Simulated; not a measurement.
The cost of calculations on C4H8B2

C4H8B2 (SMILES C#CBB(C)C) has 14 atoms, and is taken here as neutral and with spin multiplicity 1. A geometry optimisation at the PBE0-D4/def2-SVP level (124 basis functions) finished in 60 s, on 2 threads of an Arm Neoverse V2.

Neighbour distances at the start include: C–C 1.14 Å, B–C 1.51 to 1.59 Å, B–B 1.73 Å, C–H 1.08 to 1.13 Å. Geometry optimisations, computed with an electronic-structure code.

Method   Basis                     Energy (hartree)  Dipole (D)  Wall time  Hardware                    Notes
B3LYP    STO-3G (38 functions)     −204.36094        0.61        45 s       1 thread, Arm Neoverse V1   no search from other starts
PBE0-D4  def2-SVP (124 functions)  −206.44614        0.78        60 s       2 threads, Arm Neoverse V2

No cost ratio is given, since the runs differ in hardware and settings.

The PBE0-D4/def2-SVP run was launched with:
    dft run input.yaml --threads 2 --pin off --max-ram 3072MiB --backend cpu --events-out ev --progress --plain --runs-dir out

Each time is the wall time of a single run on a shared host, where other jobs can slow it. The times of the program are those of a development build of December 2026. Unless noted, its times include a search for a lower state from other starts. The results hold for the settings shown, and need not be converged.
